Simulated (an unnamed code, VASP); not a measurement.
# Hf2PbSb4 at 2 levels of theory: results, times and hardware

The system is a crystal of composition Hf2PbSb4. A relaxation of cell and atoms at the r²SCAN+rVV10 level (7 atoms, 6×6×6 k mesh) took 80 min in VASP, with 1 MPI rank on an Intel Xeon.

Starting cell: 7 atoms, space group I4/mmm, edges of 6.191 Å, angles of 103.6°, 103.6° and 122°, 25.14 Å³ per atom. Relaxation of cell and atoms, computed with VASP 6.6.1. Settings: plane waves to 550 eV with PAW (Hf_pv, Pb_d, Sb); a 6×6×6 k mesh; no spin polarisation. r²SCAN+rVV10 took 80 min with 1 MPI rank on an Intel Xeon. Result: relaxed volume 25.83 Å³/atom, no gap.

The time of r²SCAN+rVV10 includes a first relaxation with PBE, which took 12 min.

Starting cell: 7 atoms, edges of 6.231, 6.278 and 6.193 Å, angles of 103.9°, 104.2° and 120.6°, 25.99 Å³ per atom. Relaxation of cell and atoms, computed with the unnamed code. Further output: fields on a grid. Settings: plane waves to 420 eV with PAW; a 4×4×4 k mesh; no spin polarisation; PBEsol. Result: relaxed volume 24.94 Å³/atom, no gap.

Each step of the r²SCAN+rVV10 run was launched with `mpirun -np 1 vasp_std > vasp.out`.

Each time is the wall time of a single run on a shared host, where other jobs can slow it. The unnamed code was a development build of December 2026. The results hold for the settings shown, and need not be converged.
